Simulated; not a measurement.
# What HF and r²SCAN cost for C3H4ClFNa

C3H4ClFNa has 10 atoms, and is taken here with a charge of +1 and with spin multiplicity 1. A run at the r²SCAN-D4/def2-SVP level (109 basis functions) took 2.7 s, on 2 threads of an Arm Neoverse V1. Every run below took under ten seconds.

Neighbour distances include: Na–Cl 2.52 Å, C–Cl 1.71 Å, Na–F 2.01 Å, C–F 1.41 Å. Single points, run with an electronic-structure code. Each one ran with 2 threads of an Arm Neoverse V1.
- r²SCAN-D4 (def2-SVP, 109 functions; no search from other starts): 2.7 s; energy −838.32391 hartree
- HF (STO-3G, 42 functions): 0.20 s; energy −826.95805 hartree

No cost ratio is given, since the runs differ in settings.

The r²SCAN-D4/def2-SVP run was launched with `dft run input.yaml --threads 2 --pin off --max-ram 4350MiB --events-out events.jsonl --progress --plain --runs-dir runs`.

Each time is the wall time of a single run on a shared host, where other jobs can slow it. The program was a development build of December 2026, and later builds may differ in speed. Unless noted, its times include a search for a lower state from other starts. The results hold for the settings shown, and need not be converged.
